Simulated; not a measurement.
# Timings for SiSeO: PBE0 and CCSD(T)

SiSeO (SMILES O=[Si]=[Se]) has 3 atoms, and is taken here as neutral and with spin multiplicity 3, which need not be its ground state. A run at the CCSD(T)/def2-TZVPP level (121 basis functions) finished in 66 s, on 1 thread of an Intel Xeon 6975P-C (Granite Rapids).

Neighbour distances: Si–Se 2.49 Å, Si–O 1.58 Å. Single point, computed with an electronic-structure code. Settings: def2-TZVPP (121 functions); unrestricted. CCSD(T) (15 frozen orbitals) took 66 s on 1 thread of an Intel Xeon 6975P-C (Granite Rapids). Result: energy −2764.25636 hartree, correlation energy −0.60388 hartree.

The T1 diagnostic reaches 0.072, so coupled cluster is less dependable here than usual.

Another geometry was used too. Neighbour distances: Si–Se 2.05 Å, Si–O 1.52 Å. Single point, run with an electronic-structure code. Settings: def2-TZVPD (140 functions); unrestricted. PBE0 took 8.4 s on 1 thread of an Intel Xeon 6975P-C (Granite Rapids). Result: energy −2765.73687 hartree.

The CCSD(T)/def2-TZVPP run was launched with `dft run input.yaml --threads 1 --pin off --max-ram 2610MiB --events-out events.jsonl --progress --plain --runs-dir runs`.

Each time is the wall time of a single run on a shared host, where other jobs can slow it. The times of the program are those of a development build of December 2026. Unless noted, its times include a search for a lower state from other starts. Results belong to these settings; their convergence is not shown here.
